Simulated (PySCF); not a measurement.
# C3H5NO2 at 5 levels of theory: results, times and hardware

C3H5NO2 (SMILES O=[N+]([O-])C1CC1) has 11 atoms, and is taken here as neutral and with spin multiplicity 1. An NMR calculation at the B3LYP/pcSseg-2 level (286 basis functions) took 33 s in PySCF, on 1 thread of an Intel Xeon Platinum 8488C (Sapphire Rapids). Every run below took under a minute.

Neighbour distances: N–O 1.21 Å, C–N 1.47 Å, C–C 1.49 to 1.50 Å, C–H 1.09 Å. NMR calculations, run with PySCF 2.14.0 (with in-house routines). Settings: pcSseg-2 (286 functions); density fitting. Each run used 1 thread of an Intel Xeon Platinum 8488C (Sapphire Rapids).

| Method | Mean C shielding (ppm) | Mean H shielding (ppm) | HOMO–LUMO gap (eV) | Wall time |
| --- | --- | --- | --- | --- |
| KT2 | 155.3 | 29.36 | 4.22 | 50 s |
| KT3 | 154.4 | 29.52 | 4.19 | 49 s |
| B3LYP | 150.7 | 29.52 | 6.23 | 33 s |
| PBE0 | 156.2 | 29.40 | 6.81 | 32 s |
| mPW1PW91 | 155.4 | 29.44 | 6.81 | 32 s |

At the same numerical settings on the same kind of machine, PBE0 took about 0.62 times as long as KT2. A ratio under one can come from fewer iterations or a quieter host. No ratio to KT2 is drawn for mPW1PW91, because of possibly different loads on the hosts.

Times are wall-clock times, each measured once on a shared host, where other jobs can slow it. Results belong to these settings; their convergence is not shown here.
